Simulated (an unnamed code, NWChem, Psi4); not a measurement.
What CCSD(T) cost for CHBClN

CHBClN (SMILES N#CBCl) has 5 atoms, and is taken here as neutral and with spin multiplicity 1. A run at the CCSD(T)/aug-cc-pVDZ level (105 basis functions) took 2.1 min in the unnamed code, on 1 thread of an Arm Neoverse V1.

Neighbour distances: B–Cl 1.72 Å, C–N 1.15 Å, B–C 1.53 Å, B–H 1.19 Å. Single points with forces, run with the unnamed code. Each one ran with 1 thread of an Arm Neoverse V1.

Method   Basis                        Energy (hartree)  Correlation energy (hartree)  HOMO–LUMO gap (eV)  Dipole (D)  Wall time  Notes
HF       def2-SVP (65 functions)      −576.87805        –                             13.70               2.61        1.7 s
B3LYP    6-31G* (66 functions)        −578.52598        –                             6.11                2.32        5.1 s
PBE0     def2-SVP (65 functions)      −577.99150        –                             6.51                2.44        4.5 s
MP2      aug-cc-pVDZ (105 functions)  −577.64580        −0.50977                      –                   –           10 s       8 frozen orbitals
CCSD(T)  aug-cc-pVDZ (105 functions)  −577.69196        −0.55593                      –                   –           2.1 min    8 frozen orbitals

With matching settings and hardware, PBE0/def2-SVP took about 2.7 times as long as HF/def2-SVP. No ratio to HF/def2-SVP is drawn for B3LYP/6-31G*, MP2/aug-cc-pVDZ or CCSD(T)/aug-cc-pVDZ, since the runs differ in settings. MP2/aug-cc-pVDZ gives 92 % of the correlation energy of CCSD(T)/aug-cc-pVDZ.

The geometry is the same as above. Single points, computed with Psi4 1.11. Settings: 6-311+G** (102 functions). Each run used 1 thread of an AMD EPYC 7R43 (Zen 3).

Method      Energy (hartree)  Correlation energy (hartree)  HOMO–LUMO gap (eV)  Dipole (D)  Notes
BHLYP       −578.50104        –                             8.87                2.61        also forces
DSD-PBEP86  −577.98671        –                             –                   –           8 frozen orbitals; density fitting for correlation
MP3         −577.68023        −0.52765                      –                   –           8 frozen orbitals

No ratio to BHLYP is drawn for DSD-PBEP86 or MP3, since the runs differ in settings.

The geometry is the same as above. Single points, run with NWChem 7.3.0.

Method  Basis                      Energy (hartree)  Dipole (D)  Hardware
BLYP    3-21G                      −575.60270        –           1 thread, Intel Xeon 6975P-C (Granite Rapids)
B3LYP   6-311+G** (102 functions)  −578.58856        2.56        1 thread, Intel Xeon Platinum 8375C (Ice Lake)

The CCSD(T)/aug-cc-pVDZ run was launched with:
    dft run job.yaml --threads 1 --pin off --max-ram 2610MiB --events-out events.jsonl --progress --plain --runs-dir runs

Times are wall-clock times, each measured once on a shared host, where other jobs can slow it. The unnamed code was a development build of December 2026, and later builds may differ in speed. Unless noted, its times include a search for a lower state from other starts. Results belong to these settings; their convergence is not shown here.
